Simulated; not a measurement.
BSnSiH6F at 11 levels of theory: results, times and hardware

BSnSiH6F (SMILES F[BH][SnH2][SiH3]) has 10 atoms, and is taken here as neutral and with spin multiplicity 1. A run at the CCSD(T)/def2-TZVPP level (238 basis functions) finished in 55 s, on 4 threads of an Intel Xeon 6975P-C (Granite Rapids).

Neighbour distances include: Sn–Si 2.57 Å, B–Sn 2.27 Å, B–F 1.32 Å, Sn–H 1.71 Å. Single points, computed with an electronic-structure code. Settings: core potential. Hardware for each run: 4 threads of an Intel Xeon 6975P-C (Granite Rapids).

Method      Basis                       Energy (hartree)  Correlation energy (hartree)  HOMO–LUMO gap (eV)  Dipole (D)  Wall time  Notes
LDA         def2-TZVPP (238 functions)  −629.69713        –                             3.51                –           1.1 s
BLYP-D4     def2-TZVPP (238 functions)  −632.09440        –                             3.67                –           1.4 s
B97M-V      def2-TZVPP (238 functions)  −632.07260        –                             4.13                –           5.5 s
r²SCAN-D4   def2-TZVPP (238 functions)  −632.16302        –                             4.17                0.54        2.9 s      also forces
HSE06-D4    def2-TZVPP (238 functions)  −631.90718        –                             4.92                –           2.4 s
PBE0-D4     def2-TZVPP (238 functions)  −631.92248        –                             5.68                –           2.0 s
r²SCAN0-D4  def2-TZVPP (238 functions)  −632.11904        –                             6.00                –           3.0 s
B2PLYP      def2-TZVPP (238 functions)  −631.75343        –                             –                   –           3.5 s      11 frozen orbitals
MP2         def2-QZVPP (446 functions)  −631.06271        −1.06230                      –                   –           15 s       11 frozen orbitals
RPA@PBE     def2-TZVPP (238 functions)  −631.23853        −1.31696                      –                   –           4.2 s      11 frozen orbitals
CCSD(T)     def2-TZVPP (238 functions)  −630.85917        −0.87506                      –                   –           55 s       11 frozen orbitals

With matching settings and hardware, B2PLYP/def2-TZVPP took about 3.3 times as long as LDA/def2-TZVPP, RPA@PBE/def2-TZVPP about 4.0 times and CCSD(T)/def2-TZVPP about 52 times. No ratio to LDA/def2-TZVPP is drawn for r²SCAN-D4/def2-TZVPP or MP2/def2-QZVPP, since the runs differ in settings.

Times are wall-clock times, each measured once on a shared host, where other jobs can slow it. The times of the program are those of a development build of December 2026. Unless noted, its times include a search for a lower state from other starts. The results hold for the settings shown, and need not be converged.
